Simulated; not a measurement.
# CH3LiNTe at 6 levels of theory: results, times and hardware

CH3LiNTe has 7 atoms, and is taken here with a charge of +1 and with spin multiplicity 1. A run at the CCSD(T)/def2-TZVPP level (173 basis functions) needed 57 s, on 2 threads of an Arm Neoverse V2. Every run below took under a minute.

Neighbour distances include: N–Te 1.92 Å, C–Te 1.92 Å, Li–N 1.85 Å, N–H 1.02 Å. Single points, run with an electronic-structure code. Settings: def2-TZVPP (173 functions); core potential. Each one ran with 2 threads of an Arm Neoverse V2.

| Method | Energy (hartree) | Correlation energy (hartree) | HOMO–LUMO gap (eV) | Wall time | Notes |
| --- | --- | --- | --- | --- | --- |
| PBE-D4 | −369.85136 | – | – | 1.8 s |  |
| r²SCAN-D4 | −370.03727 | – | – | 3.4 s |  |
| B3LYP-D4 | −370.09316 | – | – | 2.0 s |  |
| PBE0-D4 | −369.86699 | – | 3.97 | 2.2 s |  |
| ωB97M-V | −369.90412 | – | – | 8.0 s |  |
| CCSD(T) | −369.20468 | −0.91270 | – | 57 s | 6 frozen orbitals |

On like hardware and at like settings, r²SCAN-D4 took about 1.9 times as long as PBE-D4, ωB97M-V about 4.5 times and CCSD(T) about 32 times.

The CCSD(T) run was launched with `dft run in.yaml --threads 2 --pin off --events-out ev --progress --plain --max-ram 4352MiB`.

Times are wall-clock times, each measured once on a host shared with other jobs, which makes it rough. The times of the program are those of a development build of December 2026. Unless noted, its times include a search for a lower state from other starts. Results belong to these settings; their convergence is not shown here.
